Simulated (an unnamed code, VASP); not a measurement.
# Ge2SiSb4 at 2 levels of theory: results, times and hardware

The system is a crystal of composition Ge2SiSb4. A relaxation of cell and atoms at the r²SCAN+rVV10 level (7 atoms, 6×6×6 k mesh) needed 2.0 min in the unnamed code, on 4 threads of an Arm Neoverse V1.

Starting cell: 7 atoms, space group R-3m, edges of 13.615 Å, angles of 17.3°, 27.66 Å³ per atom. Relaxation of cell and atoms, run with the unnamed code. Settings: plane waves to 500 eV with PAW; a 6×6×6 k mesh; no spin polarisation. r²SCAN+rVV10 took 2.0 min on 4 threads of an Arm Neoverse V1. Result: relaxed volume 28.20 Å³/atom, no gap.

The cell is the same as at the start above. Single point with forces and stress, computed with VASP 6.6.1. Settings: plane waves to 520 eV with PAW (Ge_d, Sb, Si); a 6×6×6 k mesh; no spin polarisation; PBEsol. Result: no gap, pressure 0.1 GPa, largest force 0.045 eV/Å.

The r²SCAN+rVV10 run was launched with `dft run input.yaml --threads 4 --pin off --max-ram 4608MiB --backend cpu --events-out ev --progress --plain --runs-dir out`.

Each time is the wall time of a single run on a host shared with other jobs, which makes it rough. The times of the unnamed code are those of a development build of December 2026. Results belong to these settings; their convergence is not shown here.
